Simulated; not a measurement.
# Be3Ir: results and run times by method

The system is a crystal of composition Be3Ir. A relaxation of cell and atoms at the r²SCAN level (4 atoms, 20×20×20 k mesh) took 3.0 min, on 1 thread of an Arm Neoverse V2. Every run below took under five minutes.

Starting cell: 4 atoms, space group I4/mmm, edges of 4.298 Å, angles of 135.4°, 135.4° and 64.9°, 9.65 Å³ per atom. Relaxations of cell and atoms, computed with an electronic-structure code. Settings: no spin polarisation.
- PBE (plane waves to 420 eV with PAW; 20×20×20 mesh): 2.9 min on 1 thread of an Intel Xeon at 2.5 GHz (Skylake/Cascade Lake); relaxed volume 9.72 Å³/atom, no gap
- PBEsol (plane waves to 420 eV with PAW; 18×18×18 mesh; also fields on a grid): 40 s on 2 threads of an Arm Neoverse V1; relaxed volume 9.53 Å³/atom, no gap
- r²SCAN (plane waves to 500 eV with PAW; 20×20×20 mesh): 3.0 min on 1 thread of an Arm Neoverse V2; relaxed volume 9.61 Å³/atom, no gap

No ratio to PBE is drawn for r²SCAN, since the runs differ in hardware and settings.

The r²SCAN run was launched with `dft run input.yaml --threads 1 --pin off --max-ram 3072MiB --backend cpu --events-out ev --progress --plain --runs-dir out`.

Each time is the wall time of a single run on a host shared with other jobs, which makes it rough. The program was a development build of December 2026, and later builds may differ in speed. Results belong to these settings; their convergence is not shown here.
